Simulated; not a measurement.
# C3H13N3OTi at 2 levels of theory: results, times and hardware

C3H13N3OTi has 21 atoms, and is taken here with a charge of +1 and with spin multiplicity 2. A run at the B97/def2-mTZVP level (210 basis functions) took 44 s, on 4 threads of an AMD EPYC 7R13 (Zen 3). Every run below took under a minute.

Neighbour distances include: Ti–O 1.82 Å, Ti–N 1.89 Å, C–N 1.44 Å, O–H 0.95 Å. Single point, run with an electronic-structure code. Settings: cc-pVTZ (460 functions); unrestricted. wPBEh took 12 s on one NVIDIA H100 GPU and 4 threads of an AMD EPYC 7R13 (Zen 3). Result: energy −1210.52020 hartree.

Another geometry was used too. Neighbour distances include: Ti–O 1.76 Å, Ti–N 1.87 to 1.97 Å, C–N 1.32 to 1.46 Å, O–H 0.98 Å. The geometry need not be a minimum. Single point with forces, computed with an electronic-structure code. Settings: def2-mTZVP (210 functions); unrestricted. B97 took 44 s on 4 threads of an AMD EPYC 7R13 (Zen 3). Result: energy −1210.80018 hartree.

The B97/def2-mTZVP run was launched with `dft run in.yaml --threads 4 --pin off --events-out ev --progress --plain --max-ram 66560MiB --backend cpu`.

Each time is the wall time of a single run on a host shared with other jobs, which makes it rough. Other jobs may have used the GPU too. The times of the program are those of a development build of December 2026. Unless noted, its times include a search for a lower state from other starts. The results hold for the settings shown, and need not be converged.
